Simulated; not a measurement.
# Timings for CH7NO3Ti: PBE and PBE0

CH7NO3Ti has 13 atoms, and is taken here with a charge of +1 and with spin multiplicity 2. A run at the PBE0/def2-SVPD level (199 basis functions) needed 17 s, on 2 threads of an Arm Neoverse V1.

Neighbour distances include: Ti–O 1.79 to 1.80 Å, Ti–N 1.87 Å, C–N 1.44 Å, O–H 0.96 Å. Single point, computed with an electronic-structure code. Settings: def2-SVPD (199 functions); unrestricted. PBE0 took 17 s on 2 threads of an Arm Neoverse V1. Result: energy −1171.20711 hartree.

Another geometry was used too. Neighbour distances include: Ti–O 1.81 Å, Ti–N 1.87 Å, C–N 1.44 Å, O–H 0.96 Å. Single point, run with an electronic-structure code. Settings: x2c-TZVPPall (317 functions); restricted open-shell. PBE took 10 s on 4 threads of an AMD EPYC 9R45 (Zen 5). Result: energy −1176.25257 hartree.

The PBE0/def2-SVPD run was launched with `dft run input.yaml --threads 2 --pin off --max-ram 6090MiB --events-out events.jsonl --progress --plain --runs-dir runs`.

Times are wall-clock times, each measured once on a host shared with other jobs, which makes it rough. The program was a development build of December 2026, and later builds may differ in speed. Unless noted, its times include a search for a lower state from other starts. Results belong to these settings; their convergence is not shown here.
